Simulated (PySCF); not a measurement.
# Timings for C3HF4N: PBE0 and B3LYP

C3HF4N (SMILES N#CC(F)C(F)(F)F) has 9 atoms, and is taken here as neutral and with spin multiplicity 1. A TDDFT calculation at the B3LYP/def2-SVPD level (180 basis functions) needed 13 s in PySCF, on 1 thread of an Arm Neoverse V2. Every run below took under a minute.

Neighbour distances: C–F 1.33 to 1.37 Å, C–N 1.14 Å, C–C 1.46 to 1.55 Å, C–H 1.10 Å. TDDFT calculations with polarisability, computed with PySCF 2.14.0 (with in-house routines). Settings: def2-SVPD (180 functions); density fitting. Each one ran with 1 thread of an Arm Neoverse V2.

| Method | Lowest singlet excitation (eV) | HOMO–LUMO gap (eV) | Wall time | Notes |
| --- | --- | --- | --- | --- |
| B3LYP | 7.29 | 8.99 | 13 s | 1 singlet and 2 triplets; Tamm–Dancoff; continuum solvent, dimethylsulfoxide |
| PBE0 | 7.30 | 9.47 | 20 s | 6 singlets and 2 triplets; also fields on a grid |

No cost ratio is given, since the runs differ in settings.

Times are wall-clock times, each measured once on a shared host, where other jobs can slow it. Results belong to these settings; their convergence is not shown here.
